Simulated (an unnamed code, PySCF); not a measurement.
# Timings for C3H5FO: r²SCAN, CCSD(T) and more

C3H5FO (SMILES OC1CC1F) has 10 atoms, and is taken here as neutral and with spin multiplicity 1. A run at the CCSD(T)/def2-SVP level (95 basis functions) took 14 s in the unnamed code, on 2 threads of an Intel Xeon at 2.5 GHz (Skylake/Cascade Lake).

Neighbour distances include: C–F 1.37 Å, C–O 1.38 Å, C–C 1.49 to 1.51 Å, O–H 0.97 Å. Single points, run with the unnamed code. Hardware for each run: 2 threads of an Intel Xeon at 2.5 GHz (Skylake/Cascade Lake).
- MP2 (def2-TZVPP, 225 functions; 5 frozen orbitals): 11 s; energy −291.86346 hartree, correlation energy −0.98384 hartree
- CCSD(T) (def2-SVP, 95 functions; 5 frozen orbitals): 14 s; energy −291.36848 hartree, correlation energy −0.83473 hartree

No cost ratio is given, since the runs differ in settings.

Another geometry was used too. Neighbour distances include: C–F 1.37 Å, C–O 1.38 Å, C–C 1.50 to 1.51 Å, O–H 0.97 Å. TDDFT calculation with polarisability, run with PySCF 2.14.0 (with in-house routines). Settings: def2-SVPD (146 functions); density fitting; PBE0 (6 singlets and 2 triplets). Result: lowest singlet excitation 6.59 eV, HOMO–LUMO gap 8.03 eV.

Neighbour distances include: C–F 1.37 Å, C–O 1.38 Å, C–C 1.50 to 1.51 Å, O–H 0.97 Å. Single point, run with the unnamed code. Settings: def2-SVP (95 functions); no search from other starts. r²SCAN-D4 took 2.8 s on 2 threads of an Intel Xeon at 2.5 GHz (Skylake/Cascade Lake). Result: energy −291.96546 hartree, HOMO–LUMO gap 7.01 eV.

The CCSD(T)/def2-SVP run was launched with `dft run input.yaml --threads 2 --pin off --max-ram 5220MiB --events-out events.jsonl --progress --plain --runs-dir runs`.

Each time is the wall time of a single run on a shared host, where other jobs can slow it. The times of the unnamed code are those of a development build of December 2026. Unless noted, its times include a search for a lower state from other starts. Results belong to these settings; their convergence is not shown here.
